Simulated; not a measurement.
# The cost of calculations on Ge3Si4

The system is a crystal of composition Ge3Si4. A run at the r²SCAN level (7 atoms, 12×12×12 k mesh) needed 88 s, on 1 thread of an Intel Xeon Platinum 8259CL (Cascade Lake). Every run below took under five minutes.

Starting cell: 7 atoms, space group R-3m, edges of 10.703 Å, angles of 17.5°, 13.89 Å³ per atom. Relaxation of cell and atoms, computed with an electronic-structure code. Settings: plane waves to 420 eV with PAW; a 6×6×6 k mesh; no spin polarisation. PBE took 89 s on 1 thread of an Intel Xeon Platinum 8259CL (Cascade Lake). Result: relaxed volume 18.41 Å³/atom, no gap.

Another cell: 7 atoms, space group R-3m, edges of 10.940 Å, angles of 19.3°, 17.88 Å³ per atom. Single point with forces and stress, computed with an electronic-structure code. Settings: plane waves to 500 eV with PAW; a 12×12×12 k mesh; no spin polarisation. r²SCAN took 88 s on 1 thread of an Intel Xeon Platinum 8259CL (Cascade Lake). Result: no gap, pressure −1.6 GPa, largest force 0.069 eV/Å.

The r²SCAN run was launched with `dft run input.yaml --threads 1 --pin off --max-ram 2560MiB --backend cpu --events-out ev --progress --plain --runs-dir out`.

Each time is the wall time of a single run on a host shared with other jobs, which makes it rough. The program was a development build of December 2026, and later builds may differ in speed. Results belong to these settings; their convergence is not shown here.
